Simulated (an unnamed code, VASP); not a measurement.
# How long does HSE06 take for IrSe?

The system is a crystal of composition IrSe. A run at the HSE06 level (2 atoms, 4×4×4 k mesh) took 14 min in VASP, with 1 MPI rank on an Intel Xeon (Emerald Rapids).

Cell: 2 atoms, space group Fm-3m, edges of 3.668 Å, angles of 60°, 17.45 Å³ per atom. Single points with forces and stress, computed with the unnamed code. Settings: no spin polarisation. Each one ran with 2 threads of an Arm Neoverse V2.

| Method | Basis | k mesh | Gap (eV) | Pressure (GPa) |
| --- | --- | --- | --- | --- |
| PBE | PAW, 420 eV | 6×6×6 | none | 0.0 |
| r²SCAN | PAW, 500 eV | 12×12×12 | none | −3.4 |

Another cell: 2 atoms, space group Fm-3m, edges of 3.740 Å, angles of 60°, 18.50 Å³ per atom. Single point with populations, computed with VASP 6.6.1. Settings: plane waves to 400 eV with PAW (Ir, Se); a 4×4×4 k mesh; spin-polarised. HSE06 took 14 min with 1 MPI rank on an Intel Xeon (Emerald Rapids). Result: no gap, pressure −12.8 GPa, net moment 0.09 μB.

The time of HSE06 includes a first step with PBE, which took 7.8 s.

Starting cell: 2 atoms, space group Fm-3m, edges of 3.968 Å, angles of 60°, 22.09 Å³ per atom. Relaxation of cell and atoms, computed with the unnamed code. Further output: DOS, Bader charges, populations and fields on a grid. Settings: plane waves to 500 eV with PAW; a 10×10×10 k mesh; no spin polarisation; started from an earlier run; r²SCAN. Result: relaxed volume 17.09 Å³/atom, no gap.

Each step of the HSE06 run was launched with `mpirun -np 1 vasp_std > vasp.out`.

Each time is the wall time of a single run on a host shared with other jobs, which makes it rough. The 4×4×4 mesh is coarse, and a denser one would cost more. The results hold for the settings shown, and need not be converged.
